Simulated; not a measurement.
C5H6ClFO2 at 2 levels of theory: results, times and hardware

C5H6ClFO2 (SMILES CC(=O)COC(F)=CCl) has 15 atoms, and is taken here as neutral and with spin multiplicity 1. A run at the r²SCAN-D4/def2-SVP level (160 basis functions) took 2.3 s, on 4 threads of an Arm Neoverse V1. Every run below took under ten seconds.

Neighbour distances include: C–Cl 1.72 Å, C–F 1.34 Å, C–O 1.20 to 1.41 Å, C–C 1.33 to 1.53 Å. Single points, run with an electronic-structure code. Hardware for each run: 4 threads of an Arm Neoverse V1.

Method     Basis                     Energy (hartree)  Wall time  Notes
r²SCAN-D4  def2-SVP (160 functions)  −903.85263        2.3 s      no search from other starts
HF         STO-3G (55 functions)     −890.76189        0.26 s

No cost ratio is given, since the runs differ in settings.

The r²SCAN-D4/def2-SVP run was launched with:
    dft run input.yaml --threads 4 --pin off --max-ram 7830MiB --events-out events.jsonl --progress --plain --runs-dir runs

Times are wall-clock times, each measured once on a shared host, where other jobs can slow it. The times of the program are those of a development build of December 2026. Unless noted, its times include a search for a lower state from other starts. Results belong to these settings; their convergence is not shown here.
